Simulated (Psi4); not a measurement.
# BHSBr at 5 levels of theory: results, times and hardware

BHSBr (SMILES S[B]Br) has 4 atoms, and is taken here as neutral and with spin multiplicity 4, which need not be its ground state. A run at the B3LYP/6-31G* level (71 basis functions) needed 11 s in Psi4, on 1 thread of an Intel Xeon 6975P-C (Granite Rapids). Every run below took under five minutes.

Neighbour distances: B–Br 1.88 Å, B–S 1.76 Å, S–H 1.35 Å. Single points, run with Psi4 1.11. Settings: unrestricted.
- SCAN (aug-pcseg-1, 95 functions; density fitting; also forces): 11 s on 1 thread of an AMD EPYC 9R45 (Zen 5); energy −2997.56281 hartree, dipole 2.56 D
- HF (cc-pVTZ, 121 functions; density fitting): 6.0 s on 1 thread of an Intel Xeon 6975P-C (Granite Rapids); energy −2995.13583 hartree, dipole 5.31 D
- B3LYP (6-31G*, 71 functions; Cartesian functions; also forces): 11 s on 1 thread of an Intel Xeon 6975P-C (Granite Rapids); energy −2997.33228 hartree, dipole 2.64 D
- BHLYP (aug-cc-pVDZ, 95 functions): 58 s on 1 thread of an Intel Xeon Platinum 8259CL (Cascade Lake); energy −2997.56770 hartree, dipole 3.98 D
- M06-2X (aug-cc-pVDZ, 95 functions): 82 s on 1 thread of an Intel Xeon Platinum 8259CL (Cascade Lake); energy −2997.60322 hartree, dipole 4.00 D

No ratio to SCAN/aug-pcseg-1 is drawn for B3LYP/6-31G*, BHLYP/aug-cc-pVDZ or M06-2X/aug-cc-pVDZ, since the runs differ in hardware and settings.

The B3LYP/6-31G* run was launched with `psi4 -n 1 job.inp job.out`.

Times are wall-clock times, each measured once on a host shared with other jobs, which makes it rough. Results belong to these settings; their convergence is not shown here.
